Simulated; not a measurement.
# What revPBE and HSE06 cost for ZrH3SeO2F

ZrH3SeO2F has 8 atoms, and is taken here with a charge of +1 and with spin multiplicity 2. A run at the HSE06-D4/def2-SVP level (120 basis functions) needed 5.5 s, on 4 threads of an Arm Neoverse V1. Every run below took under a minute.

Neighbour distances include: Zr–Se 2.61 Å, Zr–F 1.91 Å, Zr–O 1.90 Å, Se–H 1.47 Å. Single points, run with an electronic-structure code. Settings: def2-SVP (120 functions); unrestricted; core potential. Each run used 4 threads of an Arm Neoverse V1.
- revPBE (also forces): 12 s; energy −2699.91559 hartree
- HSE06-D4 (scalar-relativistic): 5.5 s; energy −2721.71073 hartree

No cost ratio is given, since the runs differ in settings.

The HSE06-D4 run was launched with `dft run in.yaml --threads 4 --pin off --events-out ev --progress --plain --max-ram 10444MiB`.

Times are wall-clock times, each measured once on a shared host, where other jobs can slow it. The program was a development build of December 2026, and later builds may differ in speed. Unless noted, its times include a search for a lower state from other starts. Results belong to these settings; their convergence is not shown here.
